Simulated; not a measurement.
# GeSi2H7 at 2 levels of theory: results, times and hardware

GeSi2H7 (SMILES [SiH2][GeH].[SiH4]) has 10 atoms, and is taken here as neutral and with spin multiplicity 2. A run at the r²SCAN-D4/def2-SVP level (103 basis functions) finished in 4.2 s, on 2 threads of an Arm Neoverse V2. Every run below took under ten seconds.

Neighbour distances: Ge–Si 2.29 Å, Ge–H 1.62 Å, Si–H 1.46 to 1.48 Å. No bond of normal length joins GeSiH3 and SiH4, which come within 3.12 Å. Single points, computed with an electronic-structure code. Settings: unrestricted. Each one ran with 2 threads of an Arm Neoverse V2.
- r²SCAN-D4 (def2-SVP, 103 functions; no search from other starts): 4.2 s; energy −2659.58518 hartree
- HF (STO-3G, 43 functions): 0.56 s; energy −2626.89070 hartree

No cost ratio is given, since the runs differ in settings.

The r²SCAN-D4/def2-SVP run was launched with `dft run input.yaml --threads 2 --pin off --max-ram 4350MiB --events-out events.jsonl --progress --plain --runs-dir runs`.

Each time is the wall time of a single run on a shared host, where other jobs can slow it. The program was a development build of December 2026, and later builds may differ in speed. Unless noted, its times include a search for a lower state from other starts. Results belong to these settings; their convergence is not shown here.
